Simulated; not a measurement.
# C7H6ClP at 2 levels of theory: results, times and hardware

C7H6ClP (SMILES C=Cc1cpccc1Cl) has 15 atoms, and is taken here as neutral and with spin multiplicity 1. A run at the r²SCAN-D4/def2-SVP level (164 basis functions) took 7.8 s, on 2 threads of an Intel Xeon at 2.5 GHz (Skylake/Cascade Lake).

Neighbour distances: C–Cl 1.74 Å, C–P 1.73 Å, C–C 1.33 to 1.46 Å, C–H 1.08 Å. Single points, computed with an electronic-structure code. Hardware for each run: 2 threads of an Intel Xeon at 2.5 GHz (Skylake/Cascade Lake).
- r²SCAN-D4 (def2-SVP, 164 functions; no search from other starts): 7.8 s; energy −1071.21650 hartree, HOMO–LUMO gap 3.82 eV
- HF (STO-3G, 59 functions): 1.6 s; energy −1056.74912 hartree

No ratio is drawn from the two times, since the runs differ in settings.

The r²SCAN-D4/def2-SVP run was launched with `dft run input.yaml --threads 2 --pin off --max-ram 5220MiB --events-out events.jsonl --progress --plain --runs-dir runs`.

Times are wall-clock times, each measured once on a host shared with other jobs, which makes it rough. The program was a development build of December 2026, and later builds may differ in speed. Unless noted, its times include a search for a lower state from other starts. Results belong to these settings; their convergence is not shown here.
